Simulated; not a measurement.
# C2H3CoN2O3: results and run times by method

C2H3CoN2O3 has 11 atoms, and is taken here with a charge of −1 and with spin multiplicity 2. A run at the PBE0-D4/def2-TZVPD level (343 basis functions) took 1.9 min, on 4 threads of an Arm Neoverse V2. Every run below took under five minutes.

Neighbour distances include: Co–N 1.61 to 2.06 Å, Co–C 1.77 Å, N–O 1.16 Å, C–O 1.15 Å. Single points, run with an electronic-structure code. Settings: def2-TZVPD (343 functions); unrestricted; no search from other starts. Hardware for each run: 4 threads of an Arm Neoverse V2.

| Method | Energy (hartree) | Wall time | Notes |
| --- | --- | --- | --- |
| PBE-D4 | −1795.60192 | 14 s | started from an earlier run |
| r²SCAN-D4 | −1796.01737 | 60 s | started from an earlier run |
| PBE0-D4 | −1795.48850 | 1.9 min |  |

No ratio to PBE-D4 is drawn for r²SCAN-D4 or PBE0-D4, because of different settings or a start from an earlier run. The highest filled level lies above zero in at least one run, where the extra charge is then held only by the finite basis. ⟨S²⟩ of the unrestricted determinant reaches 0.95, against 0.75 for a pure spin state.

The PBE0-D4 run was launched with `dft run in.yaml --threads 4 --pin off --events-out ev --progress --plain --max-ram 4787MiB`.

Times are wall-clock times, each measured once on a shared host, where other jobs can slow it. The times of the program are those of a development build of December 2026. Results belong to these settings; their convergence is not shown here.
